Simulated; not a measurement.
# How long does CCSD(T) take for C3H13AlGeO?

C3H13AlGeO has 19 atoms, and is taken here as neutral and with spin multiplicity 1. A run at the CCSD(T)/def2-TZVP level (269 basis functions) took 14 s, on one NVIDIA H100 GPU and 5 threads of an AMD EPYC 7R13 (Zen 3). Every run below took under a minute.

Neighbour distances include: Ge–O 1.79 Å, Al–O 1.89 Å, Al–C 1.96 to 2.14 Å, Ge–H 1.54 Å. Single points, computed with an electronic-structure code. Each one ran with one NVIDIA H100 GPU and 5 threads of an AMD EPYC 7R13 (Zen 3).

| Method | Basis | Energy (hartree) | Wall time |
| --- | --- | --- | --- |
| B2PLYP | def2-TZVPP | −2516.25878 | 9.4 s |
| MP2 | def2-TZVPP | −2514.58315 | 7.9 s |
| CCSD(T) | def2-TZVP (269 functions) | −2514.64862 | 14 s |

No ratio to B2PLYP/def2-TZVPP is drawn for MP2/def2-TZVPP or CCSD(T)/def2-TZVP, because of different settings or a GPU on a shared host. A busy host probably lengthened the runs of B2PLYP/def2-TZVPP and MP2/def2-TZVPP.

Another geometry was used too. Neighbour distances include: Ge–O 1.80 Å, Al–O 1.89 Å, Al–C 1.96 to 2.14 Å, Ge–H 1.54 Å. The geometry comes from a search for a transition state. Single points with forces, computed with an electronic-structure code. Settings: def2-TZVPP. Each run used 8 threads of an Intel Xeon 6975P-C (Granite Rapids).

| Method | Energy (hartree) | Dipole (D) | Wall time |
| --- | --- | --- | --- |
| PBE-D4 | −2516.21321 | 1.91 | 2.6 s |
| r²SCAN-D4 | −2516.77553 | 1.99 | 4.3 s |
| ωB97M-V | −2516.66857 | 2.16 | 13 s |

On like hardware and at like settings, r²SCAN-D4 took about 1.7 times as long as PBE-D4, and ωB97M-V about 5.1 times.

The ωB97M-V/def2-TZVPP run was launched with `dft run input.yaml --threads 8 --pin off --max-ram 18432MiB --backend cpu --events-out ev --progress --plain --runs-dir out`.

Times are wall-clock times, each measured once on a shared host, where other jobs can slow it. Other jobs may have used the GPU too. The times of the program are those of a development build of December 2026. Unless noted, its times include a search for a lower state from other starts. Results belong to these settings; their convergence is not shown here.
